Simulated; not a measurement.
Ca5: results and run times by method

Ca5 has 5 atoms, and is taken here as neutral and with spin multiplicity 1. A run at the CCSD(T)/def2-TZVPP level (180 basis functions) took 2.5 min, on 4 threads of an Arm Neoverse V2, building on an earlier run. Every run below took under five minutes.

Neighbour distances: Ca–Ca 3.65 to 3.77 Å. Single points, run with an electronic-structure code. Settings: no search from other starts; started from an earlier run. Hardware for each run: 4 threads of an Arm Neoverse V2.

Method    Basis                       Energy (hartree)  Correlation energy (hartree)  HOMO–LUMO gap (eV)  Wall time  Notes
LDA       def2-TZVP (180 functions)   −3378.69090       –                             0.58                2.2 s
PBE       def2-TZVP (180 functions)   −3386.77071       –                             0.59                4.7 s      also forces
r²SCAN    def2-TZVP (180 functions)   −3387.66292       –                             0.62                11 s
HF        def2-TZVP (180 functions)   −3383.71451       –                             3.65                4.8 s
PBE0      def2-TZVP (180 functions)   −3386.98717       –                             1.47                8.0 s
PBE-QIDH  def2-TZVP (180 functions)   −3386.48669       –                             –                   14 s       25 frozen orbitals
MP2       def2-TZVP (180 functions)   −3384.81329       −1.09878                      –                   9.0 s      25 frozen orbitals
CCSD(T)   def2-TZVPP (180 functions)  −3384.91821       −1.20370                      –                   2.5 min    25 frozen orbitals

No ratio to PBE/def2-TZVP is drawn for the higher levels, since the runs differ in settings.

The CCSD(T)/def2-TZVPP run was launched with:
    dft run in.yaml --threads 4 --pin off --events-out ev --progress --plain --max-ram 4787MiB

Each time is the wall time of a single run on a host shared with other jobs, which makes it rough. The times of the program are those of a development build of December 2026. Results belong to these settings; their convergence is not shown here.
